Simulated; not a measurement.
# How long does r²SCAN take for Ni11As8?

The system is a periodic cell of composition Ni11As8. A relaxation of cell and atoms at the r²SCAN level (38 atoms, 6×6×4 k mesh) took 11 min, on 8 threads of an Intel Xeon 6975P-C (Granite Rapids).

Starting cell: 38 atoms, space group C2/c, edges of 6.898, 6.898 and 11.230 Å, angles of 98.8°, 98.8° and 90°, 13.73 Å³ per atom. Relaxations of cell and atoms, computed with an electronic-structure code. Settings: a 6×6×4 k mesh; no spin polarisation.

| Method | Basis | Relaxed volume (Å³/atom) | Gap (eV) | Wall time | Hardware |
| --- | --- | --- | --- | --- | --- |
| PBE | PAW, 420 eV | 13.73 | none | 9.0 min | 8 threads, Arm Neoverse V1 |
| r²SCAN | PAW, 500 eV | 13.34 | none | 11 min | 8 threads, Intel Xeon 6975P-C (Granite Rapids) |

No ratio is drawn from the two times, since the runs differ in hardware and settings.

The r²SCAN run was launched with `dft run input.yaml --threads 8 --pin off --max-ram 20480MiB --backend cpu --events-out ev --progress --plain --runs-dir out`.

Times are wall-clock times, each measured once on a host shared with other jobs, which makes it rough. The program was a development build of December 2026, and later builds may differ in speed. Results belong to these settings; their convergence is not shown here.
